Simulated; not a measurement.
# What HF and r²SCAN cost for C3H6Al2

C3H6Al2 has 11 atoms, and is taken here as neutral and with spin multiplicity 1. A run at the r²SCAN-D4/def2-SVP level (108 basis functions) needed 2.4 s, on 2 threads of an Arm Neoverse V2. Every run below took under ten seconds.

Neighbour distances include: Al–Al 2.86 Å, Al–C 1.96 to 2.03 Å, C–C 1.22 Å, Al–H 1.54 to 1.56 Å. Single points, run with an electronic-structure code. Hardware for each run: 2 threads of an Arm Neoverse V2.

| Method | Basis | Energy (hartree) | Wall time | Notes |
| --- | --- | --- | --- | --- |
| r²SCAN-D4 | def2-SVP (108 functions) | −602.34349 | 2.4 s | no search from other starts |
| HF | STO-3G (39 functions) | −593.66629 | 0.18 s |  |

No cost ratio is given, since the runs differ in settings.

The r²SCAN-D4/def2-SVP run was launched with `dft run input.yaml --threads 2 --pin off --max-ram 4350MiB --events-out events.jsonl --progress --plain --runs-dir runs`.

Each time is the wall time of a single run on a shared host, where other jobs can slow it. The program was a development build of December 2026, and later builds may differ in speed. Unless noted, its times include a search for a lower state from other starts. Results belong to these settings; their convergence is not shown here.
